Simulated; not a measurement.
# CH6BeInN: results and run times by method

CH6BeInN has 10 atoms, and is taken here as neutral and with spin multiplicity 1. A run at the r²SCAN-D4/def2-SVP level (93 basis functions) needed 3.9 s, on 2 threads of an Intel Xeon at 2.5 GHz (Skylake/Cascade Lake). Every run below took under ten seconds.

Neighbour distances include: In–N 2.19 Å, Be–In 2.96 Å, C–N 1.45 Å, Be–N 1.74 Å. Single points, run with an electronic-structure code. Each run used 2 threads of an Intel Xeon at 2.5 GHz (Skylake/Cascade Lake).
- r²SCAN-D4 (def2-SVP, 93 functions; no search from other starts; core potential): 3.9 s; energy −301.26423 hartree
- HF (STO-3G, 48 functions): 1.6 s; energy −5791.95580 hartree

No cost ratio is given, since the runs differ in settings.

The r²SCAN-D4/def2-SVP run was launched with `dft run input.yaml --threads 2 --pin off --max-ram 4350MiB --events-out events.jsonl --progress --plain --runs-dir runs`.

Times are wall-clock times, each measured once on a host shared with other jobs, which makes it rough. The program was a development build of December 2026, and later builds may differ in speed. Unless noted, its times include a search for a lower state from other starts. Results belong to these settings; their convergence is not shown here.
